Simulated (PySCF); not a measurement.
# Timings for C2H8BGe: CAM-B3LYP and PBE0

C2H8BGe (SMILES C[B](C)[GeH2-]) has 12 atoms, and is taken here with a charge of −1 and with spin multiplicity 1. A run at the PBE0/cc-pVDZ level (109 basis functions) needed 4.0 s in PySCF, on 1 thread of an Arm Neoverse V1.

Neighbour distances: B–Ge 1.93 Å, B–C 1.61 Å, Ge–H 1.56 Å, C–H 1.10 to 1.11 Å. The geometry need not be a minimum. Single points, run with PySCF 2.14.0 (with in-house routines). Settings: density fitting. Each one ran with 1 thread of an Arm Neoverse V1.

| Method | Basis | Energy (hartree) | HOMO–LUMO gap (eV) | Wall time | Notes |
| --- | --- | --- | --- | --- | --- |
| CAM-B3LYP | pcSseg-1 (132 functions) | −2182.78953 | 7.00 | 6.6 s | continuum solvent, methanol |
| PBE0 | cc-pVDZ (109 functions) | −2182.45425 | 4.64 | 4.0 s |  |

No ratio is drawn from the two times, since the runs differ in settings. The highest filled level lies above zero in at least one run, where the extra charge is then held only by the finite basis.

Times are wall-clock times, each measured once on a shared host, where other jobs can slow it. The results hold for the settings shown, and need not be converged.
